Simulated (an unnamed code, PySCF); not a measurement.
# C6H8NP at 3 levels of theory: results, times and hardware

C6H8NP (SMILES CCc1ccpcn1) has 16 atoms, and is taken here as neutral and with spin multiplicity 1. An NMR calculation at the PBE0/pcSseg-1 level (183 basis functions) finished in PySCF, on 1 thread of an Arm Neoverse V1.

Neighbour distances: C–P 1.74 to 1.75 Å, C–N 1.31 to 1.32 Å, C–C 1.38 to 1.53 Å, C–H 1.08 to 1.09 Å. Single points, run with the unnamed code. Each run used 4 threads of an Arm Neoverse V2.
- r²SCAN-D4 (def2-SVP, 156 functions; no search from other starts): 2.1 s; energy −629.03149 hartree
- HF (STO-3G, 52 functions): 0.20 s; energy −619.71479 hartree

No cost ratio is given, since the runs differ in settings.

Neighbour distances: C–P 1.74 to 1.75 Å, C–N 1.31 to 1.32 Å, C–C 1.38 to 1.53 Å, C–H 1.08 to 1.09 Å. NMR calculation with field gradients, computed with PySCF 2.14.0 (with in-house routines). Settings: pcSseg-1 (183 functions); density fitting; PBE0. Result: mean C shielding 66.3 ppm, mean H shielding 26.95 ppm, HOMO–LUMO gap 5.30 eV.

The r²SCAN-D4/def2-SVP run was launched with `dft run input.yaml --threads 4 --pin off --max-ram 7830MiB --events-out events.jsonl --progress --plain --runs-dir runs`.

Each time is the wall time of a single run on a host shared with other jobs, which makes it rough. The times of the unnamed code are those of a development build of December 2026. Unless noted, its times include a search for a lower state from other starts. Results belong to these settings; their convergence is not shown here.
